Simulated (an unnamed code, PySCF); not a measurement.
# C4H7 at 6 levels of theory: results, times and hardware

C4H7 (SMILES [CH2-]C=CC) has 11 atoms, and is taken here with a charge of −1 and with spin multiplicity 1. A run at the CCSD(T)/def2-SVPD level (136 basis functions) took 15 s in the unnamed code, on 2 threads of an Arm Neoverse V2.

Neighbour distances: C–C 1.40 to 1.50 Å, C–H 1.09 to 1.12 Å. Single points, computed with the unnamed code. Each one ran with 2 threads of an Arm Neoverse V2.

| Method | Basis | Energy (hartree) | Correlation energy (hartree) | HOMO–LUMO gap (eV) | Wall time | Notes |
| --- | --- | --- | --- | --- | --- | --- |
| PBE0 | def2-TZVPD (211 functions) | −156.44312 | – | 2.78 | 4.2 s | also forces |
| MP2 | def2-TZVPPD (267 functions) | −156.22231 | −0.70744 | – | 4.5 s | 4 frozen orbitals |
| CCSD(T) | def2-SVPD (136 functions) | −156.02131 | −0.67397 | – | 15 s | 4 frozen orbitals |

No ratio to PBE0/def2-TZVPD is drawn for MP2/def2-TZVPPD or CCSD(T)/def2-SVPD, since the runs differ in settings. The highest filled level lies above zero in at least one run, where the extra charge is then held only by the finite basis.

Another geometry was used too. Neighbour distances: C–C 1.39 to 1.50 Å, C–H 1.09 to 1.12 Å. Single points, run with PySCF 2.14.0 (with in-house routines). Settings: ma-def2-TZVP (182 functions); density fitting. Each one ran with 1 thread of an Arm Neoverse V2.

| Method | Energy (hartree) | HOMO–LUMO gap (eV) |
| --- | --- | --- |
| PBE-D3(BJ) | −156.42920 | 0.74 |
| TPSS-D3(BJ) | −156.67971 | 0.79 |
| B3LYP-D3(BJ) | −156.66402 | 1.64 |

The highest filled level lies above zero in at least one run, where the extra charge is then held only by the finite basis.

The CCSD(T)/def2-SVPD run was launched with `dft run input.yaml --threads 2 --pin off --max-ram 4350MiB --events-out events.jsonl --progress --plain --runs-dir runs`.

Times are wall-clock times, each measured once on a shared host, where other jobs can slow it. The times of the unnamed code are those of a development build of December 2026. Unless noted, its times include a search for a lower state from other starts. The results hold for the settings shown, and need not be converged.
